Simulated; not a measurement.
# Timings for Ge2S5: PBE, RPA@PBE and more

Ge2S5 has 7 atoms, and is taken here with a charge of −1 and with spin multiplicity 2. A run at the RPA@PBE/def2-SVPD level (211 basis functions) finished in 30 s, on 4 threads of an Intel Xeon at 2.5 GHz, building on an earlier run. Every run below took under a minute.

Neighbour distances: Ge–S 2.10 to 2.69 Å, S–S 2.00 Å. Single points, run with an electronic-structure code. Settings: unrestricted; no search from other starts. Each run used 4 threads of an Intel Xeon at 2.5 GHz.
- PBE-D4 (def2-SVP, 154 functions; started from an earlier run; also forces): 9.0 s; energy −6142.64502 hartree
- r²SCAN-D4 (def2-SVP, 154 functions; started from an earlier run): 22 s; energy −6143.96752 hartree
- HF (STO-3G, 81 functions): 4.9 s; energy −6069.41561 hartree
- PBE0-D4 (def2-SVP, 154 functions; started from an earlier run): 15 s; energy −6142.89671 hartree
- MP2 (def2-SVPD, 211 functions; 43 frozen orbitals; started from an earlier run): 35 s; energy −6138.62503 hartree, correlation energy −1.13127 hartree
- RPA@PBE (def2-SVPD, 211 functions; 43 frozen orbitals; started from an earlier run): 30 s; energy −6139.12907 hartree, correlation energy −1.73919 hartree

No ratio to PBE-D4/def2-SVP is drawn for the higher levels, since the runs differ in settings. The highest filled level lies above zero in at least one run, where the extra charge is then held only by the finite basis.

The RPA@PBE/def2-SVPD run was launched with `dft run in.yaml --threads 4 --pin off --events-out ev --progress --plain --max-ram 4787MiB`.

Each time is the wall time of a single run on a shared host, where other jobs can slow it. The program was a development build of December 2026, and later builds may differ in speed. Results belong to these settings; their convergence is not shown here.
